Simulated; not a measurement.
# Timings for AlSiNH3: PBE, CCSD(T) and more

AlSiNH3 (SMILES [AlH][N]=[SiH2]) has 6 atoms, and is taken here as neutral and with spin multiplicity 2. A run at the CCSD(T)/def2-TZVPP level (157 basis functions) finished in 39 s, on 2 threads of an Arm Neoverse V2.

Neighbour distances: Si–N 1.58 Å, Al–N 1.75 Å, Si–H 1.48 Å, Al–H 1.60 Å. Single points, run with an electronic-structure code. Settings: def2-TZVPP (157 functions); unrestricted. Each run used 2 threads of an Arm Neoverse V2.
- PBE-D4: 2.5 s; energy −588.12108 hartree
- r²SCAN-D4: 6.0 s; energy −588.38828 hartree
- B3LYP-D4: 3.1 s; energy −588.52644 hartree
- PBE0-D4: 3.1 s; energy −588.16808 hartree
- ωB97M-V: 10 s; energy −588.40486 hartree
- CCSD(T) (11 frozen orbitals): 39 s; energy −587.47579 hartree, correlation energy −0.42208 hartree

No ratio to PBE-D4 is drawn for the higher levels, because of different settings or searches for a lower state.

The CCSD(T) run was launched with `dft run in.yaml --threads 2 --pin off --events-out ev --progress --plain --max-ram 4352MiB`.

Each time is the wall time of a single run on a shared host, where other jobs can slow it. The program was a development build of December 2026, and later builds may differ in speed. Unless noted, its times include a search for a lower state from other starts. The results hold for the settings shown, and need not be converged.
